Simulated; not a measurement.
# Timings for BHS: PBE, CCSD(T) and more

BHS has 3 atoms, and is taken here as neutral and with spin multiplicity 5, which need not be its ground state. A run at the CCSD(T)/def2-QZVPP level (157 basis functions) took 9.5 s, on 4 threads of an Arm Neoverse V2. Every run below took under a minute.

Neighbour distances: B–S 1.71 Å, S–H 1.37 Å. Single points, computed with an electronic-structure code.

| Method | Basis | Energy (hartree) | Correlation energy (hartree) | Dipole (D) | Wall time | Hardware | Notes |
| --- | --- | --- | --- | --- | --- | --- | --- |
| PBE | 6-31G (24 functions) | −423.03679 | – | – | 0.67 s | 1 thread, AMD EPYC 7R13 (Zen 3) | unrestricted |
| B97M-V | 6-31G (24 functions) | −423.15109 | – | – | 2.5 s | 1 thread, AMD EPYC 7R13 (Zen 3) | unrestricted |
| r²SCAN | 6-31G (24 functions) | −423.21737 | – | 3.31 | 0.97 s | 1 thread, AMD EPYC 7R13 (Zen 3) | unrestricted; also forces |
| HF | 6-31G (24 functions) | −422.46503 | – | – | 0.15 s | 1 thread, AMD EPYC 7R13 (Zen 3) | unrestricted |
| B3LYP | 6-31G (24 functions) | −423.26342 | – | – | 0.48 s | 1 thread, AMD EPYC 7R13 (Zen 3) | unrestricted |
| PBE0 | 6-31G (24 functions) | −423.07747 | – | 3.48 | 0.58 s | 1 thread, AMD EPYC 7R13 (Zen 3) | unrestricted; also forces |
| ωB97M-V | 6-31G (24 functions) | −423.19582 | – | 3.55 | 2.1 s | 1 thread, AMD EPYC 7R13 (Zen 3) | unrestricted; also forces |
| B2PLYP | 6-31G (24 functions) | −423.04003 | – | – | 0.60 s | 1 thread, AMD EPYC 7R13 (Zen 3) | 6 frozen orbitals; unrestricted |
| RPA@PBE | 6-31G (24 functions) | −422.58820 | −0.13748 | – | 0.91 s | 1 thread, AMD EPYC 7R13 (Zen 3) | 6 frozen orbitals; unrestricted |
| CCSD(T) | 6-31G (24 functions) | −422.54027 | −0.07524 | – | 0.75 s | 1 thread, AMD EPYC 7R13 (Zen 3) | 6 frozen orbitals; unrestricted; also forces |
| CCSD(T) | def2-QZVPP (157 functions) | −422.83970 | −0.24806 | – | 9.5 s | 4 threads, Arm Neoverse V2 | 6 frozen orbitals; unrestricted |
| CCSDT(Q) | 6-31G (24 functions) | −422.54067 | −0.07563 | – | 2.2 s | 1 thread, AMD EPYC 7R13 (Zen 3) | 6 frozen orbitals; unrestricted |
| CCSDTQ | 6-31G (24 functions) | −422.54068 | −0.07564 | – | 11 s | 1 × NVIDIA H100 + 2 threads, AMD EPYC 7R13 (Zen 3) | 6 frozen orbitals; unrestricted |
| full CI | 6-31G (24 functions) | −422.54065 | – | – | 5.5 s | 1 × NVIDIA H100 + 2 threads, AMD EPYC 7R13 (Zen 3) | 6 frozen orbitals; restricted open-shell |

No ratio to PBE/6-31G is drawn for the higher levels, because of different hardware or settings or searches for a lower state. CCSDTQ/6-31G lies 0.41 millihartree below CCSD(T)/6-31G.

The CCSD(T)/def2-QZVPP run was launched with `dft run in.yaml --threads 4 --pin off --events-out ev --progress --plain --max-ram 9574MiB`.

Each time is the wall time of a single run on a shared host, where other jobs can slow it. Other jobs may have used the GPU too. The times of the program are those of a development build of December 2026. Unless noted, its times include a search for a lower state from other starts. The results hold for the settings shown, and need not be converged.
